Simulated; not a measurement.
ZrS4 at 3 levels of theory: results, times and hardware

ZrS4 has 5 atoms, and is taken here with a charge of −1 and with spin multiplicity 2. A run at the PBE0-D4/def2-TZVPD level (224 basis functions) took 19 s, on 4 threads of an Arm Neoverse V2. Every run below took under a minute.

Neighbour distances: Zr–S 2.42 Å, S–S 2.16 Å. Single points, run with an electronic-structure code. Settings: def2-TZVPD (224 functions); unrestricted; no search from other starts; core potential. Hardware for each run: 4 threads of an Arm Neoverse V2.

Method     Energy (hartree)  Wall time  Notes
PBE-D4     −1639.45061       4.4 s      started from an earlier run
r²SCAN-D4  −1640.01538       21 s       started from an earlier run
PBE0-D4    −1639.54053       19 s

No ratio to PBE-D4 is drawn for r²SCAN-D4 or PBE0-D4, because of different settings or a start from an earlier run. The highest filled level lies above zero in at least one run, where the extra charge is then held only by the finite basis.

The PBE0-D4 run was launched with:
    dft run in.yaml --threads 4 --pin off --events-out ev --progress --plain --max-ram 4787MiB

Times are wall-clock times, each measured once on a host shared with other jobs, which makes it rough. The times of the program are those of a development build of December 2026. The results hold for the settings shown, and need not be converged.
